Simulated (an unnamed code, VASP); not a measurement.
# K8Mg7SiF24: results and run times by method

The system is a supercell of composition K8Mg7SiF24. A run at the r²SCAN level (40 atoms, 1×1×1 shifted k mesh) needed 3.1 s in the unnamed code, on one NVIDIA GB300 GPU and 8 threads of an Arm Neoverse V2.

Cell: 40 atoms, edges of 7.983 Å, angles of 90°, 12.72 Å³ per atom. Single point with forces, populations and analysis of states, run with the unnamed code. Settings: plane waves to 500 eV with PAW; a 1×1×1 shifted k mesh; no spin polarisation; symmetry off. r²SCAN took 3.1 s on one NVIDIA GB300 GPU and 8 threads of an Arm Neoverse V2. Result: gap 4.53 eV, largest force 0.371 eV/Å.

Starting cell: 40 atoms, edges of 7.983 Å, angles of 90°, 12.72 Å³ per atom. Its atoms' positions may differ from those above. Relaxation of the atoms, computed with VASP 6.6.1. Settings: plane waves to 520 eV with PAW (F, K_sv, Mg, Si); a 1×1×1 shifted k mesh; no spin polarisation; symmetry off; PBEsol. Result: gap 5.33 eV.

The r²SCAN run was launched with `dft run in.yaml --threads 8 --pin off --max-ram 118750MiB --runs-dir r --events-out ev --progress --plain --backend cuda --devices 0,`.

Each time is the wall time of a single run on a shared host, where other jobs can slow it. Other jobs may have used the GPU too. The times of the unnamed code are those of a development build of December 2026. Gaps lie between the cell's highest filled and lowest empty level on the k mesh. The 1×1×1 mesh is coarse, and a denser one would cost more. The results hold for the settings shown, and need not be converged.
